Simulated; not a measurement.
# C3H4CaF2: results and run times by method

C3H4CaF2 (SMILES [F][Ca][C]1(F)CC1) has 10 atoms, and is taken here as neutral and with spin multiplicity 1. A run at the r²SCAN-D4/def2-SVP level (114 basis functions) took 2.8 s, on 2 threads of an Arm Neoverse V1. Every run below took under ten seconds.

Neighbour distances include: Ca–F 1.86 Å, Ca–C 2.26 Å, C–F 1.40 Å, C–C 1.49 to 1.50 Å. Single points, run with an electronic-structure code. Hardware for each run: 2 threads of an Arm Neoverse V1.

| Method | Basis | Energy (hartree) | Wall time | Notes |
| --- | --- | --- | --- | --- |
| r²SCAN-D4 | def2-SVP (114 functions) | −993.48978 | 2.8 s | no search from other starts |
| HF | STO-3G (42 functions) | −980.37887 | 0.24 s |  |

No ratio is drawn from the two times, since the runs differ in settings.

The r²SCAN-D4/def2-SVP run was launched with `dft run input.yaml --threads 2 --pin off --max-ram 4350MiB --events-out events.jsonl --progress --plain --runs-dir runs`.

Each time is the wall time of a single run on a shared host, where other jobs can slow it. The times of the program are those of a development build of December 2026. Unless noted, its times include a search for a lower state from other starts. Results belong to these settings; their convergence is not shown here.
